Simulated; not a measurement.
# BSi2H5O2 at 2 levels of theory: results, times and hardware

BSi2H5O2 has 10 atoms, and is taken here as neutral and with spin multiplicity 1. A run at the r²SCAN-D4/def2-SVP level (103 basis functions) took 2.4 s, on 2 threads of an Intel Xeon Platinum 8259CL (Cascade Lake). Every run below took under ten seconds.

Neighbour distances include: Si–Si 2.26 Å, Si–O 1.97 Å, B–Si 1.93 Å, B–O 1.29 to 1.33 Å. No bond of normal length joins BSi2H3O2, H and H, which come within 0.79 Å. Single points, run with an electronic-structure code. Each run used 2 threads of an Intel Xeon Platinum 8259CL (Cascade Lake).

| Method | Basis | Energy (hartree) | HOMO–LUMO gap (eV) | Wall time | Notes |
| --- | --- | --- | --- | --- | --- |
| r²SCAN-D4 | def2-SVP (103 functions) | −756.78825 | 1.58 | 2.4 s | no search from other starts |
| HF | STO-3G (38 functions) | −746.07186 | – | 0.36 s |  |

No cost ratio is given, since the runs differ in settings.

The r²SCAN-D4/def2-SVP run was launched with `dft run input.yaml --threads 2 --pin off --max-ram 4350MiB --events-out events.jsonl --progress --plain --runs-dir runs`.

Each time is the wall time of a single run on a shared host, where other jobs can slow it. The times of the program are those of a development build of December 2026. Unless noted, its times include a search for a lower state from other starts. The results hold for the settings shown, and need not be converged.
